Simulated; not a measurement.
# What B3LYP and PBE0 cost for GaPH6O3

GaPH6O3 has 11 atoms, and is taken here as neutral and with spin multiplicity 1. A geometry optimisation at the PBE0/def2-SVP level (122 basis functions) took 34 s, on 4 threads of an Arm Neoverse N1. Every run below took under a minute.

Neighbour distances at the start: Ga–O 1.77 to 1.84 Å, P–H 1.40 to 1.43 Å, O–H 0.96 Å. No bond of normal length joins GaH3O3 and PH3, which come within 2.28 Å. Geometry optimisation, computed with an electronic-structure code. Settings: def2-SVP (122 functions). PBE0 took 34 s on 4 threads of an Arm Neoverse N1. Result: energy −2494.39745 hartree, dipole 2.79 D.

Neighbour distances at the start: Ga–O 1.78 to 1.79 Å, P–H 1.43 Å, O–H 0.97 Å. No bond of normal length joins GaH3O3 and PH3, which come within 2.22 Å. Geometry optimisation, run with an electronic-structure code. Settings: def2-SVP (122 functions). B3LYP took 23 s on 4 threads of an Arm Neoverse V1. Result: energy −2495.09096 hartree, dipole 2.46 D.

The PBE0 run was launched with `dft run input.yaml --threads 4 --pin off --max-ram 5120MiB --backend cpu --events-out ev --progress --plain --runs-dir out`.

Each time is the wall time of a single run on a shared host, where other jobs can slow it. The times of the program are those of a development build of December 2026. Unless noted, its times include a search for a lower state from other starts. The results hold for the settings shown, and need not be converged.
